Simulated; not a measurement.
Timings for CHBCl: PBE, CCSD(T) and more

CHBCl (SMILES B=[C+]Cl) has 4 atoms, and is taken here with a charge of +1 and with spin multiplicity 1. A run at the CCSD(T)/def2-TZVPP level (118 basis functions) took 25 s, on 2 threads of an Arm Neoverse V1.

Neighbour distances: C–Cl 1.55 Å, B–C 1.41 Å, B–H 1.17 Å. Single points, computed with an electronic-structure code. Settings: def2-TZVPP (118 functions). Each run used 2 threads of an Arm Neoverse V1.

Method     Energy (hartree)  Correlation energy (hartree)  HOMO–LUMO gap (eV)  Wall time  Notes
PBE-D4     −523.02985        –                             –                   15 s
r²SCAN-D4  −523.23035        –                             –                   31 s
B3LYP-D4   −523.33000        –                             –                   28 s
PBE0-D4    −523.06745        –                             1.83                11 s
ωB97M-V    −523.25930        –                             –                   2.5 min
CCSD(T)    −522.66208        −0.44812                      –                   25 s       7 frozen orbitals

At the same numerical settings on the same kind of machine, r²SCAN-D4 took about 2.1 times as long as PBE-D4, ωB97M-V about 9.8 times and CCSD(T) about 1.7 times.

The CCSD(T) run was launched with:
    dft run in.yaml --threads 2 --pin off --events-out ev --progress --plain --max-ram 4352MiB

Times are wall-clock times, each measured once on a shared host, where other jobs can slow it. The times of the program are those of a development build of December 2026. Unless noted, its times include a search for a lower state from other starts. Results belong to these settings; their convergence is not shown here.
